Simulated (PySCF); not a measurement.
# What PBE and CCSD(T) cost for CH4F3Si

CH4F3Si has 9 atoms, and is taken here as neutral and with spin multiplicity 2. A run at the CCSD(T)/def2-SVP level (94 basis functions) finished in 2.6 min in PySCF, on 2 threads of an Intel Xeon 6975P-C (Granite Rapids). Every run below took under five minutes.

Neighbour distances: C–F 1.32 Å, Si–H 1.48 to 1.60 Å. No bond of normal length joins SiH4 and CF3, which come within 1.62 Å. The geometry comes from a search for a transition state. Single points, computed with PySCF 2.14.0. Settings: unrestricted; density fitting. Each run used 2 threads of an Intel Xeon 6975P-C (Granite Rapids).

| Method | Basis | Energy (hartree) | Correlation energy (hartree) | Dipole (D) | Wall time | Notes |
| --- | --- | --- | --- | --- | --- | --- |
| PBE-D4 | def2-TZVPP (222 functions) | −629.12036 | – | 0.70 | 15 s |  |
| SVWN5 | def2-TZVPP (222 functions) | −626.17673 | – | 0.81 | 10 s |  |
| r²SCAN-D4 | def2-TZVPP (222 functions) | −629.43027 | – | 0.84 | 31 s |  |
| B3LYP-D4 | def2-TZVPP (222 functions) | −629.63174 | – | 1.02 | 16 s |  |
| PBE0-D4 | def2-TZVPP (222 functions) | −629.14641 | – | 0.96 | 3.1 min |  |
| ωB97M-V | def2-TZVPP (222 functions) | −629.47204 | – | 0.99 | 66 s |  |
| PBE-QIDH | def2-TZVPP (222 functions) | −629.00918 | – | – | 2.5 min | 9 frozen orbitals |
| MP2 | def2-TZVPP (222 functions) | −628.54225 | −1.02823 | – | 47 s | 9 frozen orbitals |
| CCSD(T) | def2-SVP (94 functions) | −627.82778 | −0.83979 | – | 2.6 min | 9 frozen orbitals |

At the same numerical settings on the same kind of machine, ωB97M-V/def2-TZVPP took about 4.3 times as long as PBE-D4/def2-TZVPP, PBE-QIDH/def2-TZVPP about 10 times and MP2/def2-TZVPP about 3.0 times. No ratio to PBE-D4/def2-TZVPP is drawn for CCSD(T)/def2-SVP, since the runs differ in settings.

The CCSD(T)/def2-SVP run was launched with `python input.py`.

Times are wall-clock times, each measured once on a shared host, where other jobs can slow it. The results hold for the settings shown, and need not be converged.
